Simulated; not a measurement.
# C7H8Cl3NSi2: results and run times by method

C7H8Cl3NSi2 has 21 atoms, and is taken here as neutral and with spin multiplicity 1. A geometry optimisation at the B3LYP/def2-SVP level (242 basis functions) finished in 7.1 min, on 4 threads of an Intel Xeon 6975P-C (Granite Rapids). Every run below took under ten minutes.

Neighbour distances at the start include: Si–Cl 2.09 Å, Si–Si 2.23 Å, C–N 1.16 Å, C–C 1.40 to 1.44 Å. No bond of normal length joins Si2H3Cl3 and C7H5N, which come within 2.23 Å. Geometry optimisations, run with an electronic-structure code. Settings: def2-SVP (242 functions).
- PBE: 5.9 min on 4 threads of an Arm Neoverse V1; energy −2283.90262 hartree, dipole 2.92 D
- B3LYP: 7.1 min on 4 threads of an Intel Xeon 6975P-C (Granite Rapids); energy −2285.25737 hartree, dipole 2.98 D

No ratio is drawn from the two times, since the runs differ in hardware.

The B3LYP run was launched with `dft run input.yaml --threads 4 --pin off --max-ram 10240MiB --backend cpu --events-out ev --progress --plain --runs-dir out`.

Each time is the wall time of a single run on a shared host, where other jobs can slow it. The times of the program are those of a development build of December 2026. Unless noted, its times include a search for a lower state from other starts. The results hold for the settings shown, and need not be converged.
